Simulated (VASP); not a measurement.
The cost of calculations on WSi23

The system is a supercell of composition WSi23. A run at the HSE06 level (24 atoms, 2×2×2 k mesh) took 59 min in VASP, with 1 MPI rank on an AMD EPYC 7R13 (Zen 3).

Cell: 24 atoms, edges of 11.534, 7.689 and 7.689 Å, angles of 60°, 20.09 Å³ per atom. Single points with forces, stress and populations, computed with VASP 6.6.1. Settings: plane waves to 350 eV with PAW (Si, W_sv); spin-polarised; symmetry off; total moment held. Each one ran with 1 MPI rank on an AMD EPYC 7R13 (Zen 3).

Method  k mesh  Pressure (GPa)  Largest force (eV/Å)  Wall time  Notes
PBEsol  2×3×3   0.6             0.130                 16 min
HSE06   2×2×2   0.4             0.199                 59 min     PRECFOCK = Fast; NKRED = 2

No ratio is drawn from the two times, since the runs differ in settings. The time of HSE06 includes a first step with PBE, which took 16 min.

Each step of the HSE06 run was launched with:
    mpirun -np 1 vasp_std > vasp.out

Times are wall-clock times, each measured once on a host shared with other jobs, which makes it rough. The results hold for the settings shown, and need not be converged.
